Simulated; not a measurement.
# C2H9GaN at 3 levels of theory: results, times and hardware

C2H9GaN has 13 atoms, and is taken here with a charge of −1 and with spin multiplicity 3, which need not be its ground state. A run at the PBE0-D4/def2-TZVPD level (246 basis functions) needed 20 s, on 2 threads of an Arm Neoverse V2. Every run below took under a minute.

Neighbour distances: Ga–N 1.97 Å, C–N 1.43 Å, Ga–H 1.62 to 1.64 Å, C–H 1.11 to 1.13 Å. Single points, run with an electronic-structure code. Settings: def2-TZVPD (246 functions); unrestricted; no search from other starts. Hardware for each run: 2 threads of an Arm Neoverse V2.

| Method | Energy (hartree) | Wall time | Notes |
| --- | --- | --- | --- |
| PBE-D4 | −2060.70540 | 16 s | started from an earlier run |
| r²SCAN-D4 | −2061.08279 | 25 s | started from an earlier run |
| PBE0-D4 | −2060.75767 | 20 s |  |

No ratio to PBE-D4 is drawn for r²SCAN-D4 or PBE0-D4, because of different settings or a start from an earlier run. The highest filled level lies above zero in at least one run, where the extra charge is then held only by the finite basis.

The PBE0-D4 run was launched with `dft run in.yaml --threads 2 --pin off --events-out ev --progress --plain --max-ram 4352MiB`.

Each time is the wall time of a single run on a shared host, where other jobs can slow it. The program was a development build of December 2026, and later builds may differ in speed. The results hold for the settings shown, and need not be converged.
